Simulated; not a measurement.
# Timings for C4H8B2Si: r²SCAN, CCSD(T) and more

C4H8B2Si (SMILES BC1=CC=C([SiH3])B1) has 15 atoms, and is taken here as neutral and with spin multiplicity 1. A run at the CCSD(T)/def2-SVP level (142 basis functions) took 80 s, on 2 threads of an Intel Xeon at 2.5 GHz (Skylake/Cascade Lake). Every run below took under five minutes.

Neighbour distances include: Si–C 1.87 Å, C–C 1.37 to 1.50 Å, B–C 1.53 to 1.60 Å, Si–H 1.51 Å. Single points, run with an electronic-structure code. Each run used 2 threads of an Intel Xeon at 2.5 GHz (Skylake/Cascade Lake).
- MP2 (def2-TZVPP, 340 functions; 11 frozen orbitals): 52 s; energy −495.37950 hartree, correlation energy −0.93620 hartree
- CCSD(T) (def2-SVP, 142 functions; 11 frozen orbitals): 80 s; energy −494.99897 hartree, correlation energy −0.87782 hartree

No ratio is drawn from the two times, since the runs differ in settings.

Another geometry was used too. Neighbour distances include: Si–C 1.87 Å, C–C 1.35 to 1.46 Å, B–C 1.52 to 1.58 Å, Si–H 1.47 Å. Single point, computed with an electronic-structure code. Settings: def2-SVP (142 functions); no search from other starts. r²SCAN-D4 took 7.6 s on 2 threads of an Intel Xeon at 2.5 GHz (Skylake/Cascade Lake). Result: energy −495.93655 hartree, HOMO–LUMO gap 2.18 eV.

The CCSD(T)/def2-SVP run was launched with `dft run input.yaml --threads 2 --pin off --max-ram 5220MiB --events-out events.jsonl --progress --plain --runs-dir runs`.

Times are wall-clock times, each measured once on a host shared with other jobs, which makes it rough. The times of the program are those of a development build of December 2026. Unless noted, its times include a search for a lower state from other starts. Results belong to these settings; their convergence is not shown here.
